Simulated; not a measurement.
# The cost of calculations on CBF3Ga

CBF3Ga (SMILES [F][Ga+][B]=C(F)F) has 6 atoms, and is taken here with a charge of +1 and with spin multiplicity 1. A run at the r²SCAN-D4/def2-SVP level (102 basis functions) finished in 2.3 s, on 1 thread of an Intel Xeon 6975P-C (Granite Rapids). Every run below took under ten seconds.

Neighbour distances: Ga–F 1.72 Å, Ga–B 2.01 Å, C–F 1.27 to 1.37 Å, B–C 1.41 Å. Single points, run with an electronic-structure code. Each run used 1 thread of an Intel Xeon 6975P-C (Granite Rapids).
- r²SCAN-D4 (def2-SVP, 102 functions; no search from other starts): 2.3 s; energy −2286.24740 hartree, HOMO–LUMO gap 1.15 eV
- HF (STO-3G, 43 functions): 0.32 s; energy −2256.46666 hartree

No cost ratio is given, since the runs differ in settings.

The r²SCAN-D4/def2-SVP run was launched with `dft run input.yaml --threads 1 --pin off --max-ram 2610MiB --events-out events.jsonl --progress --plain --runs-dir runs`.

Each time is the wall time of a single run on a host shared with other jobs, which makes it rough. The program was a development build of December 2026, and later builds may differ in speed. Unless noted, its times include a search for a lower state from other starts. Results belong to these settings; their convergence is not shown here.
